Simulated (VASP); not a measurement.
# What PBE and r²SCAN cost for Rb2Fe2O3

The system is a crystal of composition Rb2Fe2O3. A run at the r²SCAN level (7 atoms, 7×7×7 k mesh) took 15 min in VASP, with 1 MPI rank on an AMD EPYC 9R45 (Zen 5).

Cell: 7 atoms, space group R-3m, edges of 5.634, 5.634 and 5.683 Å, angles of 119.7°, 119.7° and 60°, 18.30 Å³ per atom. Single point with forces, stress and populations, computed with VASP 6.6.1. Settings: plane waves to 600 eV with PAW (Fe, O, Rb_sv); a 4×4×4 k mesh; noncollinear spin. PBE+SOC took 48 min with 1 MPI rank on an AMD EPYC (Zen 5). Result: pressure 4.2 GPa, largest force 2.503 eV/Å.

The forces show that the atoms are well away from equilibrium.

Another cell: 7 atoms, space group R-3m, edges of 5.733, 5.733 and 5.783 Å, angles of 119.7°, 119.7° and 60°, 19.28 Å³ per atom. Single point with forces, stress and populations, computed with VASP 6.6.1. Settings: plane waves to 520 eV with PAW (Fe, O, Rb_sv); a 7×7×7 k mesh; no spin polarisation. r²SCAN took 15 min with 1 MPI rank on an AMD EPYC 9R45 (Zen 5). Result: no gap, pressure −8.4 GPa, largest force 5.677 eV/Å.

The forces show that the atoms are well away from equilibrium. The time of r²SCAN includes a first step with PBE, which took 2.6 min.

Each step of the r²SCAN run was launched with `mpirun -np 1 vasp_std > vasp.out`.

Each time is the wall time of a single run on a shared host, where other jobs can slow it. The results hold for the settings shown, and need not be converged.
